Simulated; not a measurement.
# How long does MP2 take for C3H3BO?

C3H3BO (SMILES CC#CB=O) has 8 atoms, and is taken here as neutral and with spin multiplicity 1. A run at the MP2/def2-TZVPP level (197 basis functions) finished in 5.1 s, on 1 thread of an Arm Neoverse V1. Every run below took under ten seconds.

Neighbour distances: B–O 1.21 Å, C–C 1.22 to 1.45 Å, B–C 1.48 Å, C–H 1.10 Å. Single points, run with an electronic-structure code. Hardware for each run: 1 thread of an Arm Neoverse V1.

| Method | Basis | Energy (hartree) | Correlation energy (hartree) | HOMO–LUMO gap (eV) | Dipole (D) | Wall time | Notes |
| --- | --- | --- | --- | --- | --- | --- | --- |
| PBE0 | def2-TZVPD (215 functions) | −216.02105 | – | 7.50 | 5.62 | 9.3 s | also forces |
| MP2 | def2-TZVPP (197 functions) | −215.77763 | −0.78774 | – | – | 5.1 s | 5 frozen orbitals |
| CCSD(T) | def2-SVP (85 functions) | −215.44204 | −0.69773 | – | – | 6.3 s | 5 frozen orbitals |

No ratio to PBE0/def2-TZVPD is drawn for MP2/def2-TZVPP or CCSD(T)/def2-SVP, since the runs differ in settings.

Another geometry was used too. Neighbour distances: B–O 1.19 Å, C–C 1.21 to 1.44 Å, B–C 1.48 Å, C–H 1.09 Å. Single point, run with an electronic-structure code. Settings: def2-SVP (85 functions); no search from other starts. r²SCAN-D4 took 2.2 s on 1 thread of an Arm Neoverse V1. Result: energy −215.91232 hartree.

The MP2/def2-TZVPP run was launched with `dft run input.yaml --threads 1 --pin off --max-ram 2610MiB --events-out events.jsonl --progress --plain --runs-dir runs`.

Times are wall-clock times, each measured once on a shared host, where other jobs can slow it. The program was a development build of December 2026, and later builds may differ in speed. Unless noted, its times include a search for a lower state from other starts. Results belong to these settings; their convergence is not shown here.
